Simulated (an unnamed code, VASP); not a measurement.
Y6FeSb2 at 2 levels of theory: results, times and hardware

The system is a crystal of composition Y6FeSb2. A run at the r²SCAN level (18 atoms, 5×5×4 k mesh) finished in 87 min in VASP, with 1 MPI rank on an AMD EPYC (Zen 5).

Starting cell: 9 atoms, space group P-62m, edges of 8.158, 8.158 and 4.193 Å, angles of 90°, 90° and 120°, 26.85 Å³ per atom. Relaxation of cell and atoms, run with the unnamed code. Further output: populations. Settings: plane waves to 420 eV with PAW; a 6×6×10 k mesh; spin-polarised; PBE. Result: relaxed volume 27.20 Å³/atom, no gap, net moment 0.53 μB.

Another cell: 18 atoms, space group P-62m, edges of 8.158, 8.158 and 8.386 Å, angles of 90°, 90° and 120°, 26.85 Å³ per atom. Single point with forces, stress and fields on a grid, run with VASP 6.6.1. Settings: plane waves to 520 eV with PAW (Fe, Sb, Y_sv); a 5×5×4 k mesh; no spin polarisation. r²SCAN took 87 min with 1 MPI rank on an AMD EPYC (Zen 5). Result: no gap, pressure 0.2 GPa, largest force 0.307 eV/Å.

The time of r²SCAN includes a first step with PBE, which took 25 min.

Each step of the r²SCAN run was launched with:
    mpirun -np 1 vasp_std > vasp.out

Times are wall-clock times, each measured once on a host shared with other jobs, which makes it rough. The results hold for the settings shown, and need not be converged.
